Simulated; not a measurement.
# CH5BN: results and run times by method

CH5BN has 8 atoms, and is taken here as neutral and with spin multiplicity 2. A run at the CCSD(T)/def2-TZVPP level (163 basis functions) finished in 72 s, on 2 threads of an Intel Xeon Platinum 8259CL (Cascade Lake).

Neighbour distances include: C–N 1.35 Å, B–C 1.50 Å, N–H 1.00 to 1.01 Å, C–H 1.09 Å. Single points, computed with an electronic-structure code. Settings: def2-TZVPP (163 functions); unrestricted. Each run used 2 threads of an Intel Xeon Platinum 8259CL (Cascade Lake).
- PBE-D4: 2.9 s; energy −120.55142 hartree
- r²SCAN-D4: 4.1 s; energy −120.64279 hartree
- B3LYP-D4: 3.5 s; energy −120.73568 hartree
- PBE0-D4: 3.4 s; energy −120.56749 hartree
- ωB97M-V: 8.0 s; energy −120.65091 hartree
- CCSD(T) (3 frozen orbitals): 72 s; energy −120.44308 hartree, correlation energy −0.52145 hartree

No ratio to PBE-D4 is drawn for the higher levels, because of different settings or searches for a lower state.

The CCSD(T) run was launched with `dft run in.yaml --threads 2 --pin off --events-out ev --progress --plain --max-ram 4352MiB`.

Each time is the wall time of a single run on a shared host, where other jobs can slow it. The program was a development build of December 2026, and later builds may differ in speed. Unless noted, its times include a search for a lower state from other starts. The results hold for the settings shown, and need not be converged.
